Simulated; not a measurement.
# What PBE and CCSD(T) cost for CH2Na

CH2Na (SMILES [CH2-][Na]) has 4 atoms, and is taken here with a charge of −1 and with spin multiplicity 1. A run at the CCSD(T)/def2-TZVPPD level (106 basis functions) took 19 s, on 2 threads of an Arm Neoverse N1.

Neighbour distances: Na–C 2.34 Å, C–H 1.11 Å. Single points, run with an electronic-structure code. Settings: def2-TZVPPD (106 functions). Each run used 2 threads of an Arm Neoverse N1.
- PBE-D4: 6.5 s; energy −201.34550 hartree
- r²SCAN-D4: 7.0 s; energy −201.45000 hartree
- B3LYP-D4: 1.8 s; energy −201.53481 hartree
- PBE0-D4: 1.4 s; energy −201.35124 hartree, HOMO–LUMO gap 1.38 eV
- ωB97M-V: 7.5 s; energy −201.45455 hartree
- CCSD(T) (2 frozen orbitals): 19 s; energy −201.18142 hartree, correlation energy −0.43155 hartree

On like hardware and at like settings, r²SCAN-D4 took about 1.1 times as long as PBE-D4, ωB97M-V about 1.2 times and CCSD(T) about 2.8 times. The highest filled level lies above zero in at least one run, where the extra charge is then held only by the finite basis. The T1 diagnostic reaches 0.074, so coupled cluster is less dependable here than usual.

The CCSD(T) run was launched with `dft run in.yaml --threads 2 --pin off --events-out ev --progress --plain --max-ram 4352MiB`.

Each time is the wall time of a single run on a shared host, where other jobs can slow it. The times of the program are those of a development build of December 2026. Unless noted, its times include a search for a lower state from other starts. Results belong to these settings; their convergence is not shown here.
